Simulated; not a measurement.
# The cost of calculations on C2H6AlFOSi

C2H6AlFOSi has 12 atoms, and is taken here as neutral and with spin multiplicity 1. A run at the CCSD(T)/def2-TZVPP level (292 basis functions) needed 6.3 min, on 4 threads of an Arm Neoverse V1. Every run below took under ten minutes.

Neighbour distances include: Al–F 2.08 Å, Si–O 1.61 Å, Al–O 1.74 Å, Si–C 1.90 Å. Single points, run with an electronic-structure code. Hardware for each run: 4 threads of an Arm Neoverse V1.

| Method | Basis | Energy (hartree) | Correlation energy (hartree) | HOMO–LUMO gap (eV) | Dipole (D) | Wall time | Notes |
| --- | --- | --- | --- | --- | --- | --- | --- |
| PBE-D4 | def2-TZVPP (292 functions) | −786.43491 | – | 4.51 | 3.21 | 3.8 s | also forces |
| r²SCAN-D4 | def2-TZVPP (292 functions) | −786.82763 | – | 4.99 | 3.36 | 7.5 s | also forces |
| PBE0-D4 | def2-TZVPP (292 functions) | −786.49534 | – | 6.78 | – | 4.7 s |  |
| ωB97M-V | def2-TZVPP (292 functions) | −786.88316 | – | 11.13 | 3.44 | 18 s | also forces |
| ωB97X-V | def2-TZVPP (292 functions) | −786.83749 | – | 11.45 | – | 12 s |  |
| B2PLYP | def2-TZVPP (292 functions) | −786.59612 | – | – | – | 9.0 s | 14 frozen orbitals |
| MP2 | def2-QZVPP (548 functions) | −785.69591 | −1.07997 | – | – | 45 s | 14 frozen orbitals |
| CCSD(T) | def2-TZVPP (292 functions) | −785.67219 | −1.08496 | – | – | 6.3 min | 14 frozen orbitals |

On like hardware and at like settings, r²SCAN-D4/def2-TZVPP took about 2.0 times as long as PBE-D4/def2-TZVPP, and ωB97M-V/def2-TZVPP about 4.8 times. No ratio to PBE-D4/def2-TZVPP is drawn for the other higher levels, since the runs differ in settings.

The CCSD(T)/def2-TZVPP run was launched with `dft run in.yaml --threads 4 --pin off --events-out ev --progress --plain --max-ram 10444MiB`.

Times are wall-clock times, each measured once on a host shared with other jobs, which makes it rough. The times of the program are those of a development build of December 2026. Unless noted, its times include a search for a lower state from other starts. Results belong to these settings; their convergence is not shown here.
